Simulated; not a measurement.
# How long does CCSD(T) take for C3H9NSn?

C3H9NSn (SMILES CC(C)[NH][SnH]) has 14 atoms, and is taken here as neutral and with spin multiplicity 1. A run at the CCSD(T)/def2-SVP level (127 basis functions) needed 29 s, on 2 threads of an Arm Neoverse V2.

Neighbour distances include: Sn–N 2.04 Å, C–N 1.45 Å, C–C 1.52 to 1.53 Å, Sn–H 1.79 Å. Single points, computed with an electronic-structure code. Settings: core potential. Each run used 2 threads of an Arm Neoverse V2.

| Method | Basis | Energy (hartree) | Correlation energy (hartree) | Wall time | Notes |
| --- | --- | --- | --- | --- | --- |
| MP2 | def2-TZVPP (300 functions) | −387.76511 | −1.06419 | 11 s | 8 frozen orbitals |
| CCSD(T) | def2-SVP (127 functions) | −387.29792 | −0.79839 | 29 s | 8 frozen orbitals |

No cost ratio is given, since the runs differ in settings.

Another geometry was used too. Neighbour distances include: Sn–N 2.03 Å, C–N 1.45 Å, C–C 1.52 to 1.53 Å, Sn–H 1.82 Å. Single point, computed with an electronic-structure code. Settings: def2-SVP (127 functions); no search from other starts; core potential. r²SCAN-D4 took 2.5 s on 2 threads of an Arm Neoverse V2. Result: energy −388.62000 hartree, HOMO–LUMO gap 3.13 eV.

The CCSD(T)/def2-SVP run was launched with `dft run input.yaml --threads 2 --pin off --max-ram 6090MiB --events-out events.jsonl --progress --plain --runs-dir runs`.

Each time is the wall time of a single run on a host shared with other jobs, which makes it rough. The times of the program are those of a development build of December 2026. Unless noted, its times include a search for a lower state from other starts. Results belong to these settings; their convergence is not shown here.
